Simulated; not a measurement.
The cost of calculations on C3H9Cl2MoNO2

C3H9Cl2MoNO2 (SMILES C[N]=[Mo]([Cl])([Cl])([O]C)[O]C) has 18 atoms, and is taken here as neutral and with spin multiplicity 1. A run at the CCSD(T)/def2-TZVPP level (452 basis functions) needed 80 s, on one NVIDIA H100 GPU and 4 threads of an AMD EPYC 7R13 (Zen 3). Every run below took under five minutes.

Neighbour distances include: Mo–Cl 2.33 to 2.37 Å, Mo–O 1.86 to 1.87 Å, Mo–N 1.69 Å, C–O 1.40 Å. Single points, run with an electronic-structure code. Settings: core potential. Hardware for each run: one NVIDIA H100 GPU and 4 threads of an AMD EPYC 7R13 (Zen 3).

Method     Basis                       Energy (hartree)  Correlation energy (hartree)  HOMO–LUMO gap (eV)  Dipole (D)  Wall time  Notes
BLYP-D4    def2-TZVPP (452 functions)  −1313.80789       –                             2.69                –           4.2 s
revPBE-D4  def2-TZVPP (452 functions)  −1313.73304       –                             2.74                –           6.0 s
B97M-V     def2-TZVPP (452 functions)  −1313.60179       –                             3.10                –           7.5 s
r²SCAN-D4  def2-TZVPP (452 functions)  −1313.70175       –                             3.01                4.45        5.5 s      also forces
HSE06-D4   def2-TZVPP (452 functions)  −1313.16623       –                             3.93                –           6.5 s
LC-ωPBE    def2-TZVPP (452 functions)  −1313.40984       –                             9.49                –           5.5 s
PBE0-D4    def2-TZVPP (452 functions)  −1313.19925       –                             4.70                –           4.6 s
PBE-QIDH   def2-TZVPP (452 functions)  −1312.91564       –                             –                   –           5.0 s      16 frozen orbitals
MP2        def2-QZVPP (833 functions)  −1312.22562       −2.40440                      –                   –           11 s       16 frozen orbitals
RPA@PBE    def2-TZVPP (452 functions)  −1313.00243       −3.36741                      –                   –           7.0 s      16 frozen orbitals
CCSD(T)    def2-TZVPP (452 functions)  −1312.10086       −2.32634                      –                   –           80 s       16 frozen orbitals

No ratio to BLYP-D4/def2-TZVPP is drawn for the higher levels, because of different settings or a GPU on a shared host.

The CCSD(T)/def2-TZVPP run was launched with:
    dft run in.yaml --threads 4 --pin off --events-out ev --progress --plain --max-ram 66560MiB --backend cuda --devices 0, --max-vram 37GiB

Times are wall-clock times, each measured once on a host shared with other jobs, which makes it rough. Other jobs may have used the GPU too. The times of the program are those of a development build of December 2026. Unless noted, its times include a search for a lower state from other starts. Results belong to these settings; their convergence is not shown here.
